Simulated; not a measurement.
C6H7N at 2 levels of theory: results, times and hardware

C6H7N (SMILES Cc1cccnc1) has 14 atoms, and is taken here as neutral and with spin multiplicity 3, which need not be its ground state. A run at the B3LYP/6-31G* level (119 basis functions) finished in 1.8 min, on 1 thread of an Intel Xeon Platinum 8259CL (Cascade Lake). Every run below took under five minutes.

Neighbour distances: C–N 1.33 Å, C–C 1.38 to 1.50 Å, C–H 1.08 to 1.09 Å. Single points, run with an electronic-structure code. Settings: unrestricted. Each one ran with 1 thread of an Intel Xeon Platinum 8259CL (Cascade Lake).

Method  Basis                   Energy (hartree)  Wall time
HF      3-21G (77 functions)    −284.00441        15 s
B3LYP   6-31G* (119 functions)  −287.44261        1.8 min

No cost ratio is given, since the runs differ in settings. ⟨S²⟩ of the unrestricted determinant reaches 2.34, against 2.00 for a pure spin state.

The B3LYP/6-31G* run was launched with:
    dft run input.yaml --threads 1 --pin off --max-ram 3480MiB --events-out events.jsonl --progress --plain --runs-dir runs

Times are wall-clock times, each measured once on a host shared with other jobs, which makes it rough. The program was a development build of December 2026, and later builds may differ in speed. Unless noted, its times include a search for a lower state from other starts. The results hold for the settings shown, and need not be converged.
